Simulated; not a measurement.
# C4H8BN at 4 levels of theory: results, times and hardware

C4H8BN (SMILES NB1CC=CC1) has 14 atoms, and is taken here as neutral and with spin multiplicity 1. A run at the CCSD(T)/def2-SVP level (124 basis functions) took 25 s, on 2 threads of an Intel Xeon at 2.7 GHz. Every run below took under a minute.

Neighbour distances include: C–C 1.35 to 1.51 Å, B–N 1.40 Å, B–C 1.60 Å, N–H 1.01 Å. Single points, run with an electronic-structure code. Hardware for each run: 2 threads of an Intel Xeon at 2.7 GHz.

| Method | Basis | Energy (hartree) | Correlation energy (hartree) | HOMO–LUMO gap (eV) | Dipole (D) | Wall time | Notes |
| --- | --- | --- | --- | --- | --- | --- | --- |
| PBE0 | def2-SVPD (184 functions) | −236.43694 | – | 6.93 | 1.93 | 8.7 s | also forces |
| MP2 | def2-TZVPP (298 functions) | −236.35487 | −0.96473 | – | – | 14 s | 6 frozen orbitals |
| CCSD(T) | def2-SVP (124 functions) | −236.00976 | −0.87792 | – | – | 25 s | 6 frozen orbitals |

No ratio to PBE0/def2-SVPD is drawn for MP2/def2-TZVPP or CCSD(T)/def2-SVP, since the runs differ in settings.

Another geometry was used too. Neighbour distances include: C–C 1.32 to 1.50 Å, B–N 1.38 Å, B–C 1.60 Å, N–H 1.01 Å. Single point, computed with an electronic-structure code. Settings: def2-SVP (124 functions); no search from other starts. r²SCAN-D4 took 2.6 s on 2 threads of an Intel Xeon at 2.7 GHz. Result: energy −236.55935 hartree.

The CCSD(T)/def2-SVP run was launched with `dft run input.yaml --threads 2 --pin off --max-ram 4350MiB --events-out events.jsonl --progress --plain --runs-dir runs`.

Each time is the wall time of a single run on a shared host, where other jobs can slow it. The program was a development build of December 2026, and later builds may differ in speed. Unless noted, its times include a search for a lower state from other starts. Results belong to these settings; their convergence is not shown here.
